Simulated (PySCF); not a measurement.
# The cost of calculations on C6H8OSe

C6H8OSe (SMILES C#CCC(=[Se])COC) has 16 atoms, and is taken here as neutral and with spin multiplicity 1. A TDDFT calculation at the PBE0/def2-SVPD level (248 basis functions) took 49 s in PySCF, on 1 thread of an Arm Neoverse V2. Every run below took under five minutes.

Neighbour distances: C–Se 1.76 Å, C–O 1.40 Å, C–C 1.20 to 1.49 Å, C–H 1.05 to 1.11 Å. TDDFT calculation with polarisability, run with PySCF 2.14.0 (with in-house routines). Settings: def2-SVPD (248 functions); density fitting. PBE0 (6 singlets and 2 triplets) took 49 s on 1 thread of an Arm Neoverse V2. Result: lowest singlet excitation 2.16 eV, HOMO–LUMO gap 3.78 eV.

Another geometry was used too. Neighbour distances: C–Se 1.76 Å, C–O 1.39 to 1.40 Å, C–C 1.21 to 1.51 Å, C–H 1.07 to 1.11 Å. TDDFT calculation with polarisability, run with PySCF 2.14.0 (with in-house routines). Settings: def2-SVPD (248 functions); density fitting; continuum solvent, dichloromethane. CAM-B3LYP (6 singlets) took 2.1 min on 1 thread of an Intel Xeon at 2.5 GHz. Result: lowest singlet excitation 2.25 eV, HOMO–LUMO gap 6.28 eV.

Each time is the wall time of a single run on a shared host, where other jobs can slow it. Results belong to these settings; their convergence is not shown here.
